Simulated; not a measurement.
Timings for Ni2Ge: PBE, HSE06 and more

The system is a crystal of composition Ni2Ge. A run at the HSE06 level (6 atoms, 6×6×4 k mesh) needed 17 s, on 8 threads of an Intel Xeon 6975P-C (Granite Rapids).

Cell: 6 atoms, space group P6_3/mmc, edges of 3.972, 3.972 and 5.015 Å, angles of 90°, 90° and 120°, 11.42 Å³ per atom. Single points with forces and stress, computed with an electronic-structure code. Settings: no spin polarisation.

Method  Basis                         k mesh   Gap (eV)  Pressure (GPa)  Wall time  Hardware
PBEsol  PAW (an earlier set), 420 eV  6×6×4    none      −0.1            2.2 s      3 threads, Intel Xeon at 2.3 GHz
r²SCAN  PAW (an earlier set), 500 eV  12×12×8  none      1.7             5.3 s      4 threads, AMD EPYC 9R45 (Zen 5)
HSE06   PAW (an earlier set), 420 eV  6×6×4    none      0.4             17 s       8 threads, Intel Xeon 6975P-C (Granite Rapids)

No ratio to PBEsol is drawn for r²SCAN or HSE06, since the runs differ in hardware or settings.

Starting cell: 6 atoms, space group P6_3/mmc, edges of 3.980, 3.980 and 5.024 Å, angles of 90°, 90° and 120°, 11.49 Å³ per atom. Relaxations of cell and atoms, computed with an electronic-structure code. Further output: fields on a grid. Settings: a 12×12×8 k mesh; no spin polarisation.

Method      Basis                         Relaxed volume (Å³/atom)  Gap (eV)  Wall time  Hardware
PBE-D3(BJ)  PAW (an earlier set), 420 eV  11.53                     none      24 s       4 threads, AMD EPYC 7R43 (Zen 3)
r²SCAN      PAW (an earlier set), 500 eV  11.52                     none      35 s       4 threads, Intel Xeon 6975P-C (Granite Rapids)

No cost ratio is given, since the runs differ in hardware and settings.

The HSE06 run was launched with:
    dft run input.yaml --threads 8 --pin off --max-ram 22528MiB --backend cpu --events-out ev --progress --plain --runs-dir out

Times are wall-clock times, each measured once on a shared host, where other jobs can slow it. The program was a development build of December 2026, and later builds may differ in speed. Results belong to these settings; their convergence is not shown here.
